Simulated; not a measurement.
# What PBE0 and B3LYP cost for SnH3Cl2

SnH3Cl2 has 6 atoms, and is taken here as neutral and with spin multiplicity 2. A geometry optimisation at the B3LYP-D4/def2-SVP level (77 basis functions) took 63 s, on 2 threads of an Arm Neoverse V2.

Neighbour distances at the start: Sn–Cl 2.39 Å, Sn–H 1.71 to 1.74 Å. No bond of normal length joins SnH3Cl and Cl, which come within 2.56 Å. Geometry optimisation, run with an electronic-structure code. Settings: def2-SVP (77 functions); unrestricted; core potential. B3LYP-D4 took 63 s on 2 threads of an Arm Neoverse V2. Result: energy −1136.31526 hartree, dipole 3.65 D.

Neighbour distances at the start: Sn–Cl 2.40 Å, Sn–H 1.71 Å. No bond of normal length joins SnH3Cl and Cl, which come within 3.24 Å. Geometry optimisation, run with an electronic-structure code. Settings: def2-SVP (77 functions); unrestricted; core potential. PBE0 took 39 s on 2 threads of an Intel Xeon 6975P-C (Granite Rapids). Result: energy −1135.86659 hartree, dipole 4.01 D.

The B3LYP-D4 run was launched with `dft run input.yaml --threads 2 --pin off --max-ram 3072MiB --backend cpu --events-out ev --progress --plain --runs-dir out`.

Times are wall-clock times, each measured once on a shared host, where other jobs can slow it. The times of the program are those of a development build of December 2026. Unless noted, its times include a search for a lower state from other starts. Results belong to these settings; their convergence is not shown here.
